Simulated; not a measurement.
# What r²SCAN and CCSD(T) cost for Si2OF

Si2OF (SMILES O=[Si]=[Si]F) has 4 atoms, and is taken here as neutral and with spin multiplicity 2. A run at the CCSD(T)/def2-SVP level (64 basis functions) finished in 20 s, on 1 thread of an Intel Xeon Platinum 8259CL (Cascade Lake).

Neighbour distances: Si–Si 2.41 Å, Si–F 1.64 Å, Si–O 1.54 Å. Single points, run with an electronic-structure code. Settings: unrestricted. Each run used 1 thread of an Intel Xeon Platinum 8259CL (Cascade Lake).

| Method | Basis | Energy (hartree) | Correlation energy (hartree) | Wall time | Notes |
| --- | --- | --- | --- | --- | --- |
| MP2 | def2-TZVPP (146 functions) | −752.92555 | −0.67873 | 1.8 min | 12 frozen orbitals |
| CCSD(T) | def2-SVP (64 functions) | −752.37448 | −0.57406 | 20 s | 12 frozen orbitals |

No cost ratio is given, since the runs differ in settings. ⟨S²⟩ of the unrestricted determinant reaches 0.91, against 0.75 for a pure spin state.

Another geometry was used too. Neighbour distances: Si–Si 2.29 Å, Si–F 1.65 Å, Si–O 1.52 Å. Single point, run with an electronic-structure code. Settings: def2-SVP (64 functions); unrestricted; no search from other starts. r²SCAN-D4 took 6.3 s on 1 thread of an Intel Xeon Platinum 8259CL (Cascade Lake). Result: energy −753.56454 hartree.

The CCSD(T)/def2-SVP run was launched with `dft run input.yaml --threads 1 --pin off --max-ram 2610MiB --events-out events.jsonl --progress --plain --runs-dir runs`.

Each time is the wall time of a single run on a shared host, where other jobs can slow it. The times of the program are those of a development build of December 2026. Unless noted, its times include a search for a lower state from other starts. The results hold for the settings shown, and need not be converged.
